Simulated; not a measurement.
# C2H8FNSi at 11 levels of theory: results, times and hardware

C2H8FNSi (SMILES C[Si](C)(N)F) has 13 atoms, and is taken here as neutral and with spin multiplicity 1. A run at the CCSD(T)/def2-TZVPP level (278 basis functions) needed 2.1 min, on 4 threads of an Intel Xeon at 2.8 GHz. Every run below took under five minutes.

Neighbour distances include: Si–F 1.61 Å, Si–N 1.71 Å, Si–C 1.86 Å, N–H 1.01 Å. Single points, run with an electronic-structure code. Each one ran with 4 threads of an Intel Xeon at 2.8 GHz.

| Method | Basis | Energy (hartree) | Correlation energy (hartree) | HOMO–LUMO gap (eV) | Dipole (D) | Wall time | Notes |
| --- | --- | --- | --- | --- | --- | --- | --- |
| LDA | def2-TZVPP (278 functions) | −522.34263 | – | 6.30 | – | 1.3 s |  |
| revPBE-D4 | def2-TZVPP (278 functions) | −525.24586 | – | 6.24 | – | 1.8 s |  |
| B97M-V | def2-TZVPP (278 functions) | −525.24900 | – | 6.81 | – | 6.5 s |  |
| r²SCAN-D4 | def2-TZVPP (278 functions) | −525.21919 | – | 7.35 | 1.55 | 4.0 s | also forces |
| HSE06-D4 | def2-TZVPP (278 functions) | −524.96958 | – | 7.76 | – | 3.1 s |  |
| LC-ωPBE | def2-TZVPP (278 functions) | −525.14321 | – | 13.52 | – | 2.4 s |  |
| PBE0-D4 | def2-TZVPP (278 functions) | −524.98897 | – | 8.54 | – | 2.6 s |  |
| PBE-QIDH | def2-TZVPP (278 functions) | −524.87240 | – | – | – | 4.8 s | 9 frozen orbitals |
| MP2 | def2-QZVPP (538 functions) | −524.50367 | −1.01558 | – | – | 20 s | 9 frozen orbitals |
| RPA@PBE | def2-TZVPP (278 functions) | −524.94722 | −1.53497 | – | – | 4.5 s | 9 frozen orbitals |
| CCSD(T) | def2-TZVPP (278 functions) | −524.48746 | −1.02024 | – | – | 2.1 min | 9 frozen orbitals |

At the same numerical settings on the same kind of machine, PBE-QIDH/def2-TZVPP took about 3.8 times as long as LDA/def2-TZVPP, RPA@PBE/def2-TZVPP about 3.6 times and CCSD(T)/def2-TZVPP about 100 times. No ratio to LDA/def2-TZVPP is drawn for r²SCAN-D4/def2-TZVPP or MP2/def2-QZVPP, since the runs differ in settings.

The CCSD(T)/def2-TZVPP run was launched with `dft run in.yaml --threads 4 --pin off --events-out ev --progress --plain --max-ram 10444MiB`.

Each time is the wall time of a single run on a shared host, where other jobs can slow it. The program was a development build of December 2026, and later builds may differ in speed. Unless noted, its times include a search for a lower state from other starts. The results hold for the settings shown, and need not be converged.
